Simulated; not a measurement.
# The cost of calculations on WH2SO2F2

WH2SO2F2 has 8 atoms, and is taken here as neutral and with spin multiplicity 1. A run at the CCSD(T)/def2-SVP level (116 basis functions) took 40 s, on 2 threads of an Arm Neoverse V2.

Neighbour distances include: W–S 2.39 Å, W–F 1.86 to 1.88 Å, W–O 1.68 to 1.86 Å, S–H 1.35 Å. Single points, computed with an electronic-structure code. Settings: core potential. Hardware for each run: 2 threads of an Arm Neoverse V2.

| Method | Basis | Energy (hartree) | Correlation energy (hartree) | HOMO–LUMO gap (eV) | Dipole (D) | Wall time | Notes |
| --- | --- | --- | --- | --- | --- | --- | --- |
| PBE0 | def2-SVPD (170 functions) | −815.97370 | – | 4.37 | 3.69 | 8.7 s | also forces |
| MP2 | def2-TZVPP (250 functions) | −815.72721 | −1.67526 | – | – | 9.3 s | 9 frozen orbitals |
| CCSD(T) | def2-SVP (116 functions) | −814.71280 | −1.28886 | – | – | 40 s | 9 frozen orbitals |

No ratio to PBE0/def2-SVPD is drawn for MP2/def2-TZVPP or CCSD(T)/def2-SVP, since the runs differ in settings.

The CCSD(T)/def2-SVP run was launched with `dft run input.yaml --threads 2 --pin off --max-ram 5220MiB --events-out events.jsonl --progress --plain --runs-dir runs`.

Times are wall-clock times, each measured once on a host shared with other jobs, which makes it rough. The program was a development build of December 2026, and later builds may differ in speed. Unless noted, its times include a search for a lower state from other starts. The results hold for the settings shown, and need not be converged.
